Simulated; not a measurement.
# How long does PBE0 take for CH4NSn?

CH4NSn (SMILES [CH3][Sn-]=[NH]) has 7 atoms, and is taken here with a charge of −1 and with spin multiplicity 3, which need not be its ground state. A run at the PBE0/def2-TZVPD level (166 basis functions) finished in 17 s, on 2 threads of an Arm Neoverse V2. Every run below took under a minute.

Neighbour distances: Sn–N 1.98 Å, Sn–C 2.29 Å, N–H 1.03 Å, C–H 1.10 to 1.11 Å. Single point, run with an electronic-structure code. Settings: def2-TZVPD (166 functions); unrestricted; core potential. PBE0 took 17 s on 2 threads of an Arm Neoverse V2. Result: energy −309.42118 hartree.

Another geometry was used too. Neighbour distances: Sn–N 1.91 Å, Sn–C 2.38 Å, N–H 1.02 Å, C–H 1.09 to 1.10 Å. Single point, run with an electronic-structure code. Settings: def2-SVPD (104 functions); unrestricted; no search from other starts; core potential. r²SCAN-D4 took 6.9 s on 2 threads of an Arm Neoverse V2. Result: energy −309.41917 hartree.

The highest filled level lies above zero in at least one run, where the extra charge is then held only by the finite basis.

The PBE0/def2-TZVPD run was launched with `dft run input.yaml --threads 2 --pin off --max-ram 4350MiB --events-out events.jsonl --progress --plain --runs-dir runs`.

Times are wall-clock times, each measured once on a host shared with other jobs, which makes it rough. The times of the program are those of a development build of December 2026. Unless noted, its times include a search for a lower state from other starts. Results belong to these settings; their convergence is not shown here.
